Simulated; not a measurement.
The cost of calculations on Ge3Si

Ge3Si has 4 atoms, and is taken here as neutral and with spin multiplicity 3, which need not be its ground state. A run at the MP2/def2-TZVP level (181 basis functions) took 11 s, on 4 threads of an Arm Neoverse V1, building on an earlier run. Every run below took under a minute.

Neighbour distances: Ge–Ge 2.45 Å, Ge–Si 2.35 to 2.68 Å. Single points, computed with an electronic-structure code. Settings: unrestricted; no search from other starts. Hardware for each run: 4 threads of an Arm Neoverse V1.

Method        Basis                      Energy (hartree)  Correlation energy (hartree)  Wall time  Notes
PBE-D4        def2-TZVP (181 functions)  −6519.43237       –                             4.4 s      started from an earlier run
r²SCAN-D4     def2-TZVP (181 functions)  −6520.44381       –                             14 s       started from an earlier run
HF            6-31G (94 functions)       −6513.91485       –                             3.1 s
CAM-B3LYP-D4  def2-TZVP (181 functions)  −6520.83356       –                             17 s       started from an earlier run
PBE0-D4       def2-TZVP (181 functions)  −6519.59534       –                             11 s       started from an earlier run
ωB97M-V       def2-TZVP (181 functions)  −6520.11991       –                             41 s       started from an earlier run
MP2           def2-TZVP (181 functions)  −6515.79609       −0.80469                      11 s       32 frozen orbitals; started from an earlier run

No ratio to PBE-D4/def2-TZVP is drawn for the higher levels, because of a start from an earlier run. ⟨S²⟩ of the unrestricted determinant reaches 2.42, against 2.00 for a pure spin state.

The MP2/def2-TZVP run was launched with:
    dft run in.yaml --threads 4 --pin off --events-out ev --progress --plain --max-ram 4787MiB

Times are wall-clock times, each measured once on a shared host, where other jobs can slow it. The times of the program are those of a development build of December 2026. Results belong to these settings; their convergence is not shown here.
